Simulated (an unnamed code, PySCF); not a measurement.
# C2H5N at 5 levels of theory: results, times and hardware

C2H5N (SMILES [CH2]C=[NH2+]) has 8 atoms, and is taken here with a charge of +1 and with spin multiplicity 2. A run at the CCSD(T)/def2-SVP level (67 basis functions) finished in 13 s in the unnamed code, on 1 thread of an Intel Xeon at 2.5 GHz (Skylake/Cascade Lake).

Neighbour distances: C–N 1.33 Å, C–C 1.41 Å, N–H 1.03 Å, C–H 1.10 Å. Single points, computed with the unnamed code. Settings: unrestricted. Each one ran with 1 thread of an Intel Xeon at 2.5 GHz (Skylake/Cascade Lake).
- PBE0 (def2-TZVPD, 156 functions; also forces): 14 s; energy −133.54595 hartree
- MP2 (def2-TZVPP, 163 functions; 3 frozen orbitals): 9.3 s; energy −133.36652 hartree, correlation energy −0.49002 hartree
- CCSD(T) (def2-SVP, 67 functions; 3 frozen orbitals): 13 s; energy −133.18100 hartree, correlation energy −0.45517 hartree

No ratio to PBE0/def2-TZVPD is drawn for MP2/def2-TZVPP or CCSD(T)/def2-SVP, since the runs differ in settings.

Another geometry was used too. Neighbour distances: C–N 1.31 Å, C–C 1.40 Å, N–H 1.02 Å, C–H 1.09 to 1.10 Å. Single points, computed with PySCF 2.14.0 (with in-house routines). Settings: def2-TZVP (123 functions); unrestricted; density fitting. Each one ran with 1 thread of an AMD EPYC 7B13 (Zen 3).
- r²SCAN-D3(BJ): energy −133.63111 hartree
- PBE0-D3(BJ): energy −133.55047 hartree

The CCSD(T)/def2-SVP run was launched with `dft run input.yaml --threads 1 --pin off --max-ram 2610MiB --events-out events.jsonl --progress --plain --runs-dir runs`.

Each time is the wall time of a single run on a host shared with other jobs, which makes it rough. The times of the unnamed code are those of a development build of December 2026. Unless noted, its times include a search for a lower state from other starts. Results belong to these settings; their convergence is not shown here.
